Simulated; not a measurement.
# C2H5MgSi: results and run times by method

C2H5MgSi has 9 atoms, and is taken here with a charge of +1 and with spin multiplicity 3, which need not be its ground state. A run at the PBE0/def2-TZVPD level (197 basis functions) needed 9.6 s, on 2 threads of an Arm Neoverse V2.

Neighbour distances include: Mg–Si 2.66 Å, Si–C 1.84 Å, C–C 1.34 Å, Si–H 1.49 Å. Single point, run with an electronic-structure code. Settings: def2-TZVPD (197 functions); unrestricted. PBE0 took 9.6 s on 2 threads of an Arm Neoverse V2. Result: energy −568.14633 hartree.

Another geometry was used too. Neighbour distances include: Mg–Si 2.46 Å, Si–C 1.90 Å, C–C 1.32 Å, Si–H 1.49 Å. Single point, computed with an electronic-structure code. Settings: def2-SVP (89 functions); unrestricted; no search from other starts. r²SCAN-D4 took 3.9 s on 2 threads of an Arm Neoverse V2. Result: energy −568.07812 hartree.

The PBE0/def2-TZVPD run was launched with `dft run input.yaml --threads 2 --pin off --max-ram 4350MiB --events-out events.jsonl --progress --plain --runs-dir runs`.

Times are wall-clock times, each measured once on a shared host, where other jobs can slow it. The program was a development build of December 2026, and later builds may differ in speed. Unless noted, its times include a search for a lower state from other starts. The results hold for the settings shown, and need not be converged.
